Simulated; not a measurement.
# The cost of calculations on C2H9N2Ta

C2H9N2Ta has 14 atoms, and is taken here with a charge of +1 and with spin multiplicity 2. A run at the PBE0/def2-SVPD level (187 basis functions) needed 22 s, on 2 threads of an Arm Neoverse V2. Every run below took under a minute.

Neighbour distances: Ta–N 1.77 to 1.98 Å, Ta–C 2.17 Å, N–H 1.01 to 1.02 Å, C–H 1.10 to 1.11 Å. Single point, run with an electronic-structure code. Settings: def2-SVPD (187 functions); unrestricted; core potential. PBE0 took 22 s on 2 threads of an Arm Neoverse V2. Result: energy −247.51665 hartree.

Another geometry was used too. Neighbour distances: Ta–N 1.76 to 1.98 Å, Ta–C 2.17 Å, N–H 1.01 Å, C–H 1.09 to 1.10 Å. Single point with forces, run with an electronic-structure code. Settings: def2-TZVPD (272 functions); unrestricted; core potential. HF took 27 s on 4 threads of an Arm Neoverse V2. Result: energy −246.11394 hartree.

The PBE0/def2-SVPD run was launched with `dft run input.yaml --threads 2 --pin off --max-ram 6090MiB --events-out events.jsonl --progress --plain --runs-dir runs`.

Each time is the wall time of a single run on a host shared with other jobs, which makes it rough. The program was a development build of December 2026, and later builds may differ in speed. Unless noted, its times include a search for a lower state from other starts. Results belong to these settings; their convergence is not shown here.
